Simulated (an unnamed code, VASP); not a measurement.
# What PBE and PBE0 cost for CdInGaS4

The system is a crystal of composition CdInGaS4. A run at the PBE0 level (7 atoms, 3×3×1 k mesh) finished in 31 min in VASP, with 1 MPI rank on an Intel Xeon Platinum 8488C (Sapphire Rapids).

Cell: 7 atoms, space group P3m1, edges of 3.884, 3.884 and 12.625 Å, angles of 90°, 90° and 120°, 23.57 Å³ per atom. Single point with forces and stress, computed with VASP 6.6.1. Settings: plane waves to 400 eV with PAW (Cd, Ga_d, In_d, S); a 3×3×1 k mesh; no spin polarisation. PBE0 took 31 min with 1 MPI rank on an Intel Xeon Platinum 8488C (Sapphire Rapids). Result: gap 0.81 eV, pressure 1.6 GPa, largest force 3.828 eV/Å.

The forces show that the atoms are well away from equilibrium. The time of PBE0 includes a first step with PBE, which took 21 s.

The cell is the same as above. Single point with forces and stress, run with the unnamed code. Settings: plane waves to 420 eV with PAW; a 5×5×2 k mesh; no spin polarisation. PBE result: no gap, pressure 3.5 GPa, largest force 3.093 eV/Å.

The forces show that the atoms are well away from equilibrium.

Each step of the PBE0 run was launched with `mpirun -np 1 vasp_std > vasp.out`.

Each time is the wall time of a single run on a shared host, where other jobs can slow it. The unnamed code was a development build of December 2026. Gaps are read on the k mesh, which can miss the band edges. The results hold for the settings shown, and need not be converged.
